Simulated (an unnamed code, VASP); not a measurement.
# K3Mg2Ag3: revPBE and r²SCAN

The system is a crystal of composition K3Mg2Ag3. A relaxation of cell and atoms at the r²SCAN level (8 atoms, 4×4×4 k mesh) took 89 s in the unnamed code, on 1 thread of an Intel Xeon 6975P-C (Granite Rapids).

Starting cell: 8 atoms, space group R-3m, edges of 5.978, 5.978 and 7.897 Å, angles of 67.8°, 90° and 60°, 27.48 Å³ per atom. Relaxation of cell and atoms, computed with the unnamed code. Settings: plane waves to 500 eV with PAW; a 4×4×4 k mesh; no spin polarisation. r²SCAN took 89 s on 1 thread of an Intel Xeon 6975P-C (Granite Rapids). Result: relaxed volume 32.15 Å³/atom, no gap.

The starting cell is the same as at the start above. Relaxation of cell and atoms, run with VASP 6.6.1. Settings: plane waves to 600 eV with PAW (Ag, K_sv, Mg); a 4×4×4 k mesh; no spin polarisation; revPBE. Result: relaxed volume 35.33 Å³/atom, no gap.

The r²SCAN run was launched with `dft run input.yaml --threads 1 --pin off --max-ram 2560MiB --backend cpu --events-out ev --progress --plain --runs-dir out`.

Times are wall-clock times, each measured once on a shared host, where other jobs can slow it. The times of the unnamed code are those of a development build of December 2026. Results belong to these settings; their convergence is not shown here.
